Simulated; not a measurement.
How long does r²SCAN take for ZrVGe?

The system is a crystal of composition ZrVGe. A relaxation of cell and atoms at the r²SCAN level (6 atoms, 12×12×12 k mesh) needed 4.1 min, on 2 threads of an Arm Neoverse V1.

Starting cell: 6 atoms, space group I4/mmm, edges of 7.729 Å, angles of 152°, 152° and 40°, 16.89 Å³ per atom. Relaxations of cell and atoms, computed with an electronic-structure code. Settings: no spin polarisation.

Method      Basis        k mesh    Relaxed volume (Å³/atom)  Gap (eV)  Wall time  Hardware
PBE-D3(BJ)  PAW, 420 eV  14×14×14  16.44                     none      9.4 min    1 thread, Arm Neoverse V1
r²SCAN      PAW, 500 eV  12×12×12  16.88                     none      4.1 min    2 threads, Arm Neoverse V1

No cost ratio is given, since the runs differ in hardware and settings.

The r²SCAN run was launched with:
    dft run input.yaml --threads 2 --pin off --max-ram 5120MiB --backend cpu --events-out ev --progress --plain --runs-dir out

Times are wall-clock times, each measured once on a shared host, where other jobs can slow it. The program was a development build of December 2026, and later builds may differ in speed. The results hold for the settings shown, and need not be converged.
